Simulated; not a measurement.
# CaTi35O72 at 2 levels of theory: results, times and hardware

The system is a supercell of composition CaTi35O72. A run at the HSE06 level (108 atoms, 1×1×1 shifted k mesh) took 95 s, on one NVIDIA GB300 GPU and 8 threads of an Arm Neoverse V2.

Cell: 108 atoms, edges of 11.311, 11.311 and 9.548 Å, angles of 90°, 11.31 Å³ per atom. Single point with forces, populations and analysis of states, computed with an electronic-structure code. Settings: plane waves to 420 eV with PAW; a 1×1×1 shifted k mesh; no spin polarisation; symmetry off. HSE06 took 95 s on one NVIDIA GB300 GPU and 8 threads of an Arm Neoverse V2. Result: gap 0.19 eV, largest force 0.328 eV/Å.

At one k point in this cell, the results of HSE06 may be off.

Starting cell: 108 atoms, edges of 11.311, 11.311 and 9.548 Å, angles of 90°, 11.31 Å³ per atom. Its atoms' positions may differ from those above. Relaxation of the atoms, computed with an electronic-structure code. Further output: populations. Settings: plane waves to 420 eV with PAW; a 1×1×1 shifted k mesh; no spin polarisation; symmetry off. PBEsol took 15 s on one NVIDIA GB300 GPU and 8 threads of an Arm Neoverse V2. Result: gap 0.04 eV.

The HSE06 run was launched with `dft run in.yaml --threads 8 --pin off --max-ram 118750MiB --runs-dir r --events-out ev --progress --plain --backend cuda --devices 0,`.

Each time is the wall time of a single run on a shared host, where other jobs can slow it. Other jobs may have used the GPU too. The program was a development build of December 2026, and later builds may differ in speed. Gaps lie between the cell's highest filled and lowest empty level on the k mesh. Results belong to these settings; their convergence is not shown here.
